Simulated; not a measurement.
# What PBE and CCSD(T) cost for HF3

HF3 (SMILES F.FF) has 4 atoms, and is taken here as neutral and with spin multiplicity 1. A run at the CCSD(T)/def2-TZVPPD level (137 basis functions) took 6.0 s, on 2 threads of an Intel Xeon 6975P-C (Granite Rapids). Every run below took under ten seconds.

Neighbour distances: F–F 1.38 Å, F–H 0.92 Å. No bond of normal length joins HF and F2, which come within 2.10 Å. Single points, run with an electronic-structure code. Hardware for each run: 2 threads of an Intel Xeon 6975P-C (Granite Rapids).

| Method | Basis | Energy (hartree) | Correlation energy (hartree) | HOMO–LUMO gap (eV) | Wall time | Notes |
| --- | --- | --- | --- | --- | --- | --- |
| BLYP-D4 | def2-TZVPPD (137 functions) | −300.08703 | – | – | 0.50 s |  |
| PBE-D4 | def2-TZVPPD (137 functions) | −299.82261 | – | – | 0.40 s |  |
| B97M-V | def2-TZVPPD (137 functions) | −299.98154 | – | – | 1.2 s |  |
| r²SCAN-D4 | def2-TZVPPD (137 functions) | −299.96885 | – | – | 0.80 s |  |
| HF | STO-3G (16 functions) | −294.54807 | – | – | 0.05 s |  |
| B3LYP-D4 | def2-TZVPPD (137 functions) | −300.09762 | – | – | 0.60 s |  |
| PBE0-D4 | def2-TZVPPD (137 functions) | −299.80770 | – | 7.56 | 0.55 s |  |
| ωB97M-V | def2-TZVPPD (137 functions) | −300.01741 | – | – | 1.4 s |  |
| B2PLYP | def2-TZVPPD (137 functions) | −299.93757 | – | – | 1.1 s | 3 frozen orbitals |
| MP2 | def2-QZVPPD (231 functions) | −299.70940 | −0.86253 | – | 2.6 s | 3 frozen orbitals |
| CCSD(T) | def2-TZVPPD (137 functions) | −299.65921 | −0.82411 | – | 6.0 s | 3 frozen orbitals |

At the same numerical settings on the same kind of machine, ωB97M-V/def2-TZVPPD took about 1.1 times as long as B97M-V/def2-TZVPPD, B2PLYP/def2-TZVPPD about as long and CCSD(T)/def2-TZVPPD about 4.8 times. No ratio to B97M-V/def2-TZVPPD is drawn for B3LYP-D4/def2-TZVPPD, PBE0-D4/def2-TZVPPD or MP2/def2-QZVPPD, because of different settings or a very short run.

The CCSD(T)/def2-TZVPPD run was launched with `dft run in.yaml --threads 2 --pin off --events-out ev --progress --plain --max-ram 5222MiB`.

Times are wall-clock times, each measured once on a shared host, where other jobs can slow it. The program was a development build of December 2026, and later builds may differ in speed. Unless noted, its times include a search for a lower state from other starts. Results belong to these settings; their convergence is not shown here.
